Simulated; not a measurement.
# C15H12: results and run times by method

C15H12 (SMILES CC(C)=C=C=C=C=C=C=C=C=C=C(C)C) has 27 atoms, and is taken here as neutral and with spin multiplicity 1. A run at the RPA@PBE/def2-SVP level (270 basis functions) needed 14 s, on 4 threads of an Intel Xeon, building on an earlier run.

Neighbour distances: C–C 1.28 to 1.50 Å, C–H 1.10 Å. Single points, computed with an electronic-structure code. Settings: no search from other starts. Hardware for each run: 4 threads of an Intel Xeon.

| Method | Basis | Energy (hartree) | Correlation energy (hartree) | HOMO–LUMO gap (eV) | Wall time | Notes |
| --- | --- | --- | --- | --- | --- | --- |
| PBE-D4 | def2-SVP (270 functions) | −577.42205 | – | 1.75 | 3.7 s | started from an earlier run |
| r²SCAN-D4 | def2-TZVP (537 functions) | −578.42500 | – | 1.88 | 21 s | started from an earlier run; also forces |
| HF | 6-31G (159 functions) | −574.47693 | – | 7.61 | 3.2 s |  |
| B3LYP-D4 | 6-31G (159 functions) | −578.46224 | – | 2.79 | 4.4 s |  |
| PBE0-D4 | def2-SVP (270 functions) | −577.44047 | – | 3.01 | 8.0 s | started from an earlier run |
| B2GP-PLYP | 6-31G (159 functions) | −577.31899 | – | – | 20 s | 15 frozen orbitals; also forces |
| MP2 | def2-SVP (270 functions) | −576.21767 | −1.96764 | – | 16 s | 15 frozen orbitals; started from an earlier run |
| RPA@PBE | def2-SVP (270 functions) | −577.21201 | −3.08749 | – | 14 s | 15 frozen orbitals; started from an earlier run |

With matching settings and hardware, B3LYP-D4/6-31G took about 1.4 times as long as HF/6-31G. No ratio to HF/6-31G is drawn for the other higher levels, since the runs differ in settings.

The RPA@PBE/def2-SVP run was launched with `dft run in.yaml --threads 4 --pin off --events-out ev --progress --plain --max-ram 9574MiB`.

Times are wall-clock times, each measured once on a shared host, where other jobs can slow it. The program was a development build of December 2026, and later builds may differ in speed. The results hold for the settings shown, and need not be converged.
